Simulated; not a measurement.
# How long does r²SCAN take for CuSiSbHO?

CuSiSbHO has 5 atoms, and is taken here with a charge of −1 and with spin multiplicity 1. A run at the r²SCAN-D4/def2-SVPD level (121 basis functions) took 2.3 s, on 2 threads of an Intel Xeon Platinum 8488C (Sapphire Rapids). Every run below took under ten seconds.

Neighbour distances: Cu–Sb 2.28 Å, Cu–Si 2.22 Å, Si–O 1.60 Å, O–H 0.96 Å. Single points, run with an electronic-structure code. Hardware for each run: 2 threads of an Intel Xeon Platinum 8488C (Sapphire Rapids).

| Method | Basis | Energy (hartree) | HOMO–LUMO gap (eV) | Wall time | Notes |
| --- | --- | --- | --- | --- | --- |
| r²SCAN-D4 | def2-SVPD (121 functions) | −2245.79437 | 0.83 | 2.3 s | no search from other starts; core potential |
| HF | STO-3G (60 functions) | −8231.61371 | – | 7.8 s |  |

No ratio is drawn from the two times, since the runs differ in settings. The highest filled level lies above zero in at least one run, where the extra charge is then held only by the finite basis.

The r²SCAN-D4/def2-SVPD run was launched with `dft run input.yaml --threads 2 --pin off --max-ram 4350MiB --events-out events.jsonl --progress --plain --runs-dir runs`.

Each time is the wall time of a single run on a shared host, where other jobs can slow it. The times of the program are those of a development build of December 2026. Unless noted, its times include a search for a lower state from other starts. The results hold for the settings shown, and need not be converged.
